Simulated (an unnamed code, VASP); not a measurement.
# TlS: results and run times by method

The system is a crystal of composition TlS. A relaxation of cell and atoms at the r²SCAN+rVV10 level (8 atoms, 2×6×6 k mesh) took 72 s in the unnamed code, on 4 threads of an Arm Neoverse V1.

Starting cell: 8 atoms, space group Immm, edges of 11.089, 4.059 and 4.184 Å, angles of 90°, 23.54 Å³ per atom. Relaxation of cell and atoms, run with the unnamed code. Settings: plane waves to 500 eV with PAW; a 2×6×6 k mesh; no spin polarisation. r²SCAN+rVV10 took 72 s on 4 threads of an Arm Neoverse V1. Result: relaxed volume 23.96 Å³/atom, no gap.

The cell is the same as at the start above. Single point with forces and stress, run with VASP 6.6.1. Settings: plane waves to 500 eV with PAW (S, Tl_d); a 2×6×4 k mesh; no spin polarisation; PBEsol. Result: no gap, pressure 0.0 GPa.

The r²SCAN+rVV10 run was launched with `dft run input.yaml --threads 4 --pin off --max-ram 4608MiB --backend cpu --events-out ev --progress --plain --runs-dir out`.

Each time is the wall time of a single run on a shared host, where other jobs can slow it. The times of the unnamed code are those of a development build of December 2026. The results hold for the settings shown, and need not be converged.
